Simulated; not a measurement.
# What PBE and CCSD(T) cost for Si2O2

Si2O2 (SMILES O=[Si].O=[Si]) has 4 atoms, and is taken here as neutral and with spin multiplicity 1. A run at the CCSD(T)/6-31G* level (68 basis functions) finished in 2.7 s, on 1 thread of an Intel Xeon at 2.7 GHz. Every run below took under ten seconds.

Neighbour distances: Si–O 1.52 Å. No bond of normal length joins SiO and SiO, which come within 2.60 Å. Single points, run with an electronic-structure code. Settings: 6-31G* (68 functions). Hardware for each run: 1 thread of an Intel Xeon at 2.7 GHz.

| Method | Energy (hartree) | Correlation energy (hartree) | Wall time | Notes |
| --- | --- | --- | --- | --- |
| BLYP-D3(BJ) | −729.42561 | – | 1.4 s |  |
| PBE-D4 | −728.97651 | – | 1.6 s |  |
| B97M-V | −729.22061 | – | 6.3 s |  |
| HF | −727.57262 | – | 0.93 s |  |
| B3LYP-D3(BJ) | −729.46039 | – | 2.0 s |  |
| LC-ωPBE | −729.10661 | – | 1.7 s |  |
| ωB97M-V | −729.36186 | – | 5.7 s |  |
| B2PLYP | −729.05373 | – | 2.1 s | 12 frozen orbitals |
| MP2 | −728.09504 | −0.52242 | 1.3 s | 12 frozen orbitals |
| RPA@PBE | −728.32598 | −0.80275 | 3.0 s | 12 frozen orbitals |
| CCSD(T) | −728.12830 | −0.55568 | 2.7 s | 12 frozen orbitals |

With matching settings and hardware, B2PLYP took about 1.3 times as long as PBE-D4, MP2 about 0.79 times and RPA@PBE about 1.9 times. A ratio under one can come from fewer iterations or a quieter host. No ratio to PBE-D4 is drawn for CCSD(T), since the runs differ in settings. MP2 gives 94 % of the correlation energy of CCSD(T).

The CCSD(T) run was launched with `dft run run.yaml --threads 1 --pin off --max-ram 2610MiB --events-out events.jsonl --progress --plain --runs-dir runs`.

Each time is the wall time of a single run on a shared host, where other jobs can slow it. The times of the program are those of a development build of December 2026. Unless noted, its times include a search for a lower state from other starts. The results hold for the settings shown, and need not be converged.
